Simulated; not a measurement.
# Ru16H2S: results and run times by method

The system is a slab of composition Ru16H2S. A run at the r²SCAN level (19 atoms, 6×6×1 k mesh) took 43 s, on 4 threads of an Intel Xeon 6975P-C (Granite Rapids). Every run below took under a minute.

Cell: 19 atoms, edges of 5.400, 5.400 and 22.915 Å, angles of 90°, 90° and 60°. Single points with forces, computed with an electronic-structure code. Settings: a 6×6×1 k mesh; no spin polarisation.
- PBE (plane waves to 420 eV with PAW): 21 s on 4 threads of an Intel Xeon 6975P-C (Granite Rapids); no gap, largest force 0.897 eV/Å
- PBEsol (plane waves to 420 eV with PAW): 22 s on 4 threads of an Intel Xeon 6975P-C (Granite Rapids); no gap, largest force 0.891 eV/Å
- r²SCAN (plane waves to 500 eV with PAW): 43 s on 4 threads of an Intel Xeon 6975P-C (Granite Rapids); no gap, largest force 0.952 eV/Å
- r²SCAN (plane waves to 500 eV with PAW): 25 s on one NVIDIA H100 GPU and 2 threads of an AMD EPYC 7R13 (Zen 3); no gap, largest force 0.952 eV/Å

No ratio to PBE is drawn for r²SCAN (CPU) or r²SCAN (GPU), since the runs differ in hardware or settings. The forces show that the atoms are well away from equilibrium.

The r²SCAN (CPU) run was launched with `dft run input.yaml --threads 4 --pin off --max-ram 8192MiB --backend cpu --events-out ev --progress --plain --runs-dir out`.

Each time is the wall time of a single run on a shared host, where other jobs can slow it. Other jobs may have used the GPU too. The program was a development build of December 2026, and later builds may differ in speed. Results belong to these settings; their convergence is not shown here.
